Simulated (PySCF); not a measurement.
# The cost of calculations on C7H10Ge

C7H10Ge (SMILES C=CC#CC=[C](C)[GeH3]) has 18 atoms, and is taken here as neutral and with spin multiplicity 1. An NMR calculation at the PBE0/pcSseg-1 level (210 basis functions) finished in 70 s in PySCF, on 1 thread of an AMD EPYC. Every run below took under five minutes.

Neighbour distances: Ge–C 1.95 Å, C–C 1.22 to 1.50 Å, Ge–H 1.54 Å, C–H 1.09 to 1.10 Å. TDDFT calculation with polarisability, run with PySCF 2.14.0 (with in-house routines). Settings: def2-SVPD (258 functions); density fitting; continuum solvent, tetrahydrofuran. CAM-B3LYP (6 singlets) took 2.5 min on 1 thread of an AMD EPYC. Result: lowest singlet excitation 4.41 eV, HOMO–LUMO gap 7.02 eV.

The geometry is the same as above. NMR calculation, computed with PySCF 2.14.0 (with in-house routines). Settings: pcSseg-1 (210 functions); density fitting; continuum solvent, tetrahydrofuran. PBE0 took 70 s on 1 thread of an AMD EPYC. Result: mean C shielding 73.7 ppm, mean H shielding 26.83 ppm, HOMO–LUMO gap 4.84 eV.

Times are wall-clock times, each measured once on a shared host, where other jobs can slow it. The results hold for the settings shown, and need not be converged.
